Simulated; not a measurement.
# The cost of calculations on C2H5BN

C2H5BN has 9 atoms, and is taken here with a charge of −1 and with spin multiplicity 1. A run at the B3LYP-D4/def2-TZVPPD level (233 basis functions) took 4.0 s, on 2 threads of an Arm Neoverse V1.

Neighbour distances include: C–N 1.32 to 1.35 Å, B–C 1.49 Å, N–H 1.04 Å, C–H 1.08 Å. Single points, computed with an electronic-structure code. Settings: def2-TZVPPD (233 functions). Hardware for each run: 2 threads of an Arm Neoverse V1.
- PBE-D4: 3.0 s; energy −158.57661 hartree
- r²SCAN-D4: 6.5 s; energy −158.68077 hartree
- B3LYP-D4: 4.0 s; energy −158.80130 hartree
- PBE0-D4: 3.7 s; energy −158.57828 hartree, HOMO–LUMO gap 3.31 eV
- ωB97M-V: 14 s; energy −158.69006 hartree

On like hardware and at like settings, r²SCAN-D4 took about 2.2 times as long as PBE-D4, and ωB97M-V about 4.7 times. The highest filled level lies above zero in at least one run, where the extra charge is then held only by the finite basis.

The B3LYP-D4 run was launched with `dft run in.yaml --threads 2 --pin off --events-out ev --progress --plain --max-ram 4352MiB`.

Each time is the wall time of a single run on a shared host, where other jobs can slow it. The times of the program are those of a development build of December 2026. Unless noted, its times include a search for a lower state from other starts. The results hold for the settings shown, and need not be converged.
